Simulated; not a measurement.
# C3H3Si: results and run times by method

C3H3Si (SMILES C[C]=C=[Si]) has 7 atoms, and is taken here as neutral and with spin multiplicity 2. A run at the CCSD(T)/def2-SVP level (75 basis functions) took 20 s, on 2 threads of an Intel Xeon at 2.5 GHz (Skylake/Cascade Lake). Every run below took under five minutes.

Neighbour distances: Si–C 1.80 Å, C–C 1.23 to 1.45 Å, C–H 1.09 Å. Single points, run with an electronic-structure code. Settings: unrestricted. Each one ran with 2 threads of an Intel Xeon at 2.5 GHz (Skylake/Cascade Lake).

| Method | Basis | Energy (hartree) | Correlation energy (hartree) | Dipole (D) | Wall time | Notes |
| --- | --- | --- | --- | --- | --- | --- |
| PBE0 | def2-TZVPD (181 functions) | −405.26820 | – | 2.56 | 76 s | also forces |
| MP2 | def2-TZVPP (177 functions) | −404.75848 | −0.53317 | – | 93 s | 8 frozen orbitals |
| CCSD(T) | def2-SVP (75 functions) | −404.49860 | −0.50169 | – | 20 s | 8 frozen orbitals |

No ratio to PBE0/def2-TZVPD is drawn for MP2/def2-TZVPP or CCSD(T)/def2-SVP, since the runs differ in settings.

Another geometry was used too. Neighbour distances: Si–C 1.84 Å, C–C 1.22 to 1.45 Å, C–H 1.09 Å. Single point, computed with an electronic-structure code. Settings: def2-SVP (75 functions); unrestricted; no search from other starts. r²SCAN-D4 took 31 s on 2 threads of an Intel Xeon at 2.5 GHz (Skylake/Cascade Lake). Result: energy −405.20678 hartree.

The CCSD(T)/def2-SVP run was launched with `dft run input.yaml --threads 2 --pin off --max-ram 4350MiB --events-out events.jsonl --progress --plain --runs-dir runs`.

Times are wall-clock times, each measured once on a shared host, where other jobs can slow it. The program was a development build of December 2026, and later builds may differ in speed. Unless noted, its times include a search for a lower state from other starts. Results belong to these settings; their convergence is not shown here.
